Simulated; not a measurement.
# What HF and r²SCAN cost for CH6B2O2

CH6B2O2 (SMILES OBCBO) has 11 atoms, and is taken here as neutral and with spin multiplicity 1. A run at the r²SCAN-D4/def2-SVP level (100 basis functions) took 1.6 s, on 2 threads of an Arm Neoverse V2. Every run below took under ten seconds.

Neighbour distances include: B–O 1.33 to 1.35 Å, B–C 1.58 to 1.60 Å, O–H 0.96 Å, C–H 1.09 Å. Single points, run with an electronic-structure code. Hardware for each run: 2 threads of an Arm Neoverse V2.

| Method | Basis | Energy (hartree) | Wall time | Notes |
| --- | --- | --- | --- | --- |
| r²SCAN-D4 | def2-SVP (100 functions) | −241.65075 | 1.6 s | no search from other starts |
| HF | STO-3G (31 functions) | −237.43911 | 0.12 s |  |

No cost ratio is given, since the runs differ in settings.

The r²SCAN-D4/def2-SVP run was launched with `dft run input.yaml --threads 2 --pin off --max-ram 4350MiB --events-out events.jsonl --progress --plain --runs-dir runs`.

Each time is the wall time of a single run on a shared host, where other jobs can slow it. The times of the program are those of a development build of December 2026. Unless noted, its times include a search for a lower state from other starts. The results hold for the settings shown, and need not be converged.
